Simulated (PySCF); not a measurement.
# The cost of calculations on C9H6OS2

C9H6OS2 (SMILES C#Cc1cc2scc(OC)c2s1) has 18 atoms, and is taken here as neutral and with spin multiplicity 1. A run at the B3LYP/def2-SVP level (206 basis functions) finished in 21 s in PySCF, on 1 thread of an Arm Neoverse V2. Every run below took under a minute.

Neighbour distances: C–S 1.73 to 1.76 Å, C–O 1.36 to 1.41 Å, C–C 1.20 to 1.42 Å, C–H 1.05 to 1.09 Å. NMR calculation, run with PySCF 2.14.0 (with in-house routines). Settings: pcSseg-1 (248 functions); density fitting; continuum solvent, tetrahydrofuran. mPW1PW91 took 55 s on 1 thread of an Arm Neoverse V2. Result: mean C shielding 69.0 ppm, mean H shielding 26.46 ppm, HOMO–LUMO gap 4.43 eV.

The geometry is the same as above. Single point, run with PySCF 2.14.0 (with in-house routines). Settings: def2-SVP (206 functions); density fitting; continuum solvent, tetrahydrofuran. B3LYP took 21 s on 1 thread of an Arm Neoverse V2. Result: energy −1217.54876 hartree, HOMO–LUMO gap 4.11 eV, dipole 1.06 D.

Times are wall-clock times, each measured once on a host shared with other jobs, which makes it rough. The results hold for the settings shown, and need not be converged.
